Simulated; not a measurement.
Timings for AlBGeH3: HF and r²SCAN

AlBGeH3 (SMILES [BH2][Ge][AlH]) has 6 atoms, and is taken here as neutral and with spin multiplicity 2. A run at the r²SCAN-D4/def2-SVP level (79 basis functions) took 4.8 s, on 1 thread of an Arm Neoverse V1. Every run below took under ten seconds.

Neighbour distances: Al–Ge 2.35 Å, B–Ge 2.04 Å, Al–H 1.62 Å, B–H 1.18 Å. Single points, run with an electronic-structure code. Settings: unrestricted. Each run used 1 thread of an Arm Neoverse V1.

Method     Basis                    Energy (hartree)  Wall time  Notes
r²SCAN-D4  def2-SVP (79 functions)  −2345.58927       4.8 s      no search from other starts
HF         STO-3G (35 functions)    −2316.75287       0.42 s

No cost ratio is given, since the runs differ in settings.

The r²SCAN-D4/def2-SVP run was launched with:
    dft run input.yaml --threads 1 --pin off --max-ram 2610MiB --events-out events.jsonl --progress --plain --runs-dir runs

Times are wall-clock times, each measured once on a host shared with other jobs, which makes it rough. The times of the program are those of a development build of December 2026. Unless noted, its times include a search for a lower state from other starts. Results belong to these settings; their convergence is not shown here.
